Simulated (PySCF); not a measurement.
# C5H11 at 3 levels of theory: results, times and hardware

C5H11 (SMILES C[CH]CCC) has 16 atoms, and is taken here as neutral and with spin multiplicity 2. A run at the PBE0-D3(BJ)/def2-TZVP level (221 basis functions) finished in 33 s in PySCF, on 1 thread of an Arm Neoverse N1. Every run below took under five minutes.

Neighbour distances: C–C 1.48 to 1.52 Å, C–H 1.10 to 1.11 Å. Single points, run with PySCF 2.14.0 (with in-house routines). Settings: def2-TZVP (221 functions); unrestricted; density fitting. Hardware for each run: 1 thread of an Arm Neoverse N1.
- BLYP-D3(BJ): 39 s; energy −197.06717 hartree, dipole 0.20 D
- M06-2X: 76 s; energy −197.05979 hartree, dipole 0.20 D
- PBE0-D3(BJ): 33 s; energy −196.93165 hartree, dipole 0.20 D

At the same numerical settings on the same kind of machine, PBE0-D3(BJ) took about 0.84 times as long as BLYP-D3(BJ). A ratio under one can come from fewer iterations or a quieter host. No ratio to BLYP-D3(BJ) is drawn for M06-2X, since the runs differ in settings.

Times are wall-clock times, each measured once on a shared host, where other jobs can slow it. Results belong to these settings; their convergence is not shown here.
